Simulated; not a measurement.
# The cost of calculations on BSiH7O

BSiH7O has 10 atoms, and is taken here as neutral and with spin multiplicity 1. A run at the CCSD(T)/def2-TZVPP level (202 basis functions) took 43 s, on 2 threads of an Arm Neoverse V2. Every run below took under a minute.

Neighbour distances include: Si–O 1.66 Å, B–O 1.35 Å, Si–H 1.48 to 1.49 Å, B–H 1.20 Å. No bond of normal length joins BSiH5O and H2, which come within 2.97 Å. Single points, computed with an electronic-structure code. Each run used 2 threads of an Arm Neoverse V2.

| Method | Basis | Energy (hartree) | Correlation energy (hartree) | HOMO–LUMO gap (eV) | Wall time | Notes |
| --- | --- | --- | --- | --- | --- | --- |
| BLYP-D4 | def2-TZVPP (202 functions) | −393.82717 | – | – | 1.9 s |  |
| PBE-D4 | def2-TZVPP (202 functions) | −393.56335 | – | – | 1.7 s |  |
| B97M-V | def2-TZVPP (202 functions) | −393.76810 | – | – | 8.0 s |  |
| r²SCAN-D4 | def2-TZVPP (202 functions) | −393.76895 | – | – | 3.5 s |  |
| B3LYP-D4 | def2-TZVPP (202 functions) | −393.90629 | – | – | 2.5 s |  |
| PBE0-D4 | def2-TZVPP (202 functions) | −393.60729 | – | 7.86 | 2.5 s |  |
| ωB97M-V | def2-TZVPP (202 functions) | −393.77567 | – | – | 8.5 s |  |
| B2PLYP | def2-TZVPP (202 functions) | −393.65637 | – | – | 4.1 s | 7 frozen orbitals |
| MP2 | def2-QZVPP (394 functions) | −393.20218 | −0.53432 | – | 15 s | 7 frozen orbitals |
| RPA@PBE | def2-TZVPP (202 functions) | −393.50742 | −0.89624 | – | 4.2 s | 7 frozen orbitals |
| CCSD(T) | def2-TZVPP (202 functions) | −393.20993 | −0.55753 | – | 43 s | 7 frozen orbitals |

With matching settings and hardware, B2PLYP/def2-TZVPP took about 2.4 times as long as PBE-D4/def2-TZVPP, RPA@PBE/def2-TZVPP about 2.4 times and CCSD(T)/def2-TZVPP about 25 times. No ratio to PBE-D4/def2-TZVPP is drawn for MP2/def2-QZVPP, since the runs differ in settings.

The CCSD(T)/def2-TZVPP run was launched with `dft run in.yaml --threads 2 --pin off --events-out ev --progress --plain --max-ram 4352MiB`.

Each time is the wall time of a single run on a host shared with other jobs, which makes it rough. The times of the program are those of a development build of December 2026. Unless noted, its times include a search for a lower state from other starts. The results hold for the settings shown, and need not be converged.
